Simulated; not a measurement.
# How long does CCSD(T) take for C2H6ClFSi2?

C2H6ClFSi2 (SMILES FC1C[SiH](Cl)[SiH2]1) has 12 atoms, and is taken here as neutral and with spin multiplicity 1. A run at the CCSD(T)/def2-SVP level (126 basis functions) needed 22 s, on 2 threads of an Intel Xeon at 2.7 GHz. Every run below took under a minute.

Neighbour distances include: Si–Cl 2.08 Å, Si–Si 2.34 Å, Si–C 1.91 to 1.94 Å, C–F 1.39 Å. Single points, computed with an electronic-structure code. Hardware for each run: 2 threads of an Intel Xeon at 2.7 GHz.
- MP2 (def2-TZVPP, 303 functions; 18 frozen orbitals): 16 s; energy −1217.17012 hartree, correlation energy −1.01053 hartree
- CCSD(T) (def2-SVP, 126 functions; 18 frozen orbitals): 22 s; energy −1216.44950 hartree, correlation energy −0.86863 hartree

No cost ratio is given, since the runs differ in settings.

Another geometry was used too. Neighbour distances include: Si–Cl 2.03 Å, Si–Si 2.33 Å, Si–C 1.93 to 1.95 Å, C–F 1.39 Å. Single point, run with an electronic-structure code. Settings: def2-SVP (126 functions); no search from other starts. r²SCAN-D4 took 3.6 s on 2 threads of an Intel Xeon at 2.7 GHz. Result: energy −1218.23291 hartree.

The CCSD(T)/def2-SVP run was launched with `dft run input.yaml --threads 2 --pin off --max-ram 4350MiB --events-out events.jsonl --progress --plain --runs-dir runs`.

Times are wall-clock times, each measured once on a shared host, where other jobs can slow it. The program was a development build of December 2026, and later builds may differ in speed. Unless noted, its times include a search for a lower state from other starts. Results belong to these settings; their convergence is not shown here.
